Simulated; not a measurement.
# What ωB97X and B2PLYP cost for C3H12BNSi

C3H12BNSi has 18 atoms, and is taken here with a charge of +1 and with spin multiplicity 2. A run at the B2PLYP/aug-cc-pVDZ level (250 basis functions) finished in 35 s, on 4 threads of an Arm Neoverse V2. Every run below took under a minute.

Neighbour distances include: Si–N 1.76 Å, Si–C 1.86 to 1.87 Å, B–N 1.39 Å, N–H 1.01 Å. Single points, run with an electronic-structure code. Settings: unrestricted. Each one ran with 4 threads of an Arm Neoverse V2.

| Method | Basis | Energy (hartree) | Wall time | Notes |
| --- | --- | --- | --- | --- |
| ωB97X | def2-mTZVP (153 functions) | −490.36370 | 30 s | density fitting; also forces |
| B2PLYP | aug-cc-pVDZ (250 functions) | −490.02201 | 35 s | 10 frozen orbitals |

No cost ratio is given, since the runs differ in settings.

The B2PLYP/aug-cc-pVDZ run was launched with `dft run in.yaml --threads 4 --pin off --events-out ev --progress --plain --max-ram 11315MiB`.

Each time is the wall time of a single run on a host shared with other jobs, which makes it rough. The times of the program are those of a development build of December 2026. Unless noted, its times include a search for a lower state from other starts. Results belong to these settings; their convergence is not shown here.
